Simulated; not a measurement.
# The cost of calculations on CaAl31O48

The system is a supercell of composition CaAl31O48 with a charge of −1 per cell. A run at the HSE06 level (80 atoms, 1×1×1 k mesh) needed 79 s, on 8 threads of an Arm Neoverse V1, building on an earlier run. Every run below took under five minutes.

Cell: 80 atoms, edges of 10.361 Å, angles of 55.3°, 8.76 Å³ per atom. Single points with forces, run with an electronic-structure code. Settings: a 1×1×1 k mesh; no spin polarisation. Each one ran with 8 threads of an Arm Neoverse V1.

| Method | Basis | Gap (eV) | Largest force (eV/Å) | Wall time | Notes |
| --- | --- | --- | --- | --- | --- |
| PBE | PAW (an earlier set), 420 eV | 5.61 | 0.009 | 4.7 s | started from an earlier run |
| r²SCAN | PAW (an earlier set), 500 eV | 6.49 | 0.183 | 10 s |  |
| HSE06 | PAW (an earlier set), 420 eV | 7.53 | 0.199 | 79 s | started from an earlier run; also populations and analysis of states |

No ratio to PBE is drawn for r²SCAN or HSE06, since the runs differ in settings. From PBE to HSE06 the gap goes from 5.61 to 7.53 eV.

The HSE06 run was launched with `dft run input.yaml --threads 8 --pin off --max-ram 19783MiB --backend cpu --events-out ev --progress --plain --runs-dir out`.

Each time is the wall time of a single run on a shared host, where other jobs can slow it. The times of the program are those of a development build of December 2026. Gaps lie between the cell's highest filled and lowest empty level on the k mesh. The 1×1×1 mesh is coarse, and a denser one would cost more. The results hold for the settings shown, and need not be converged.
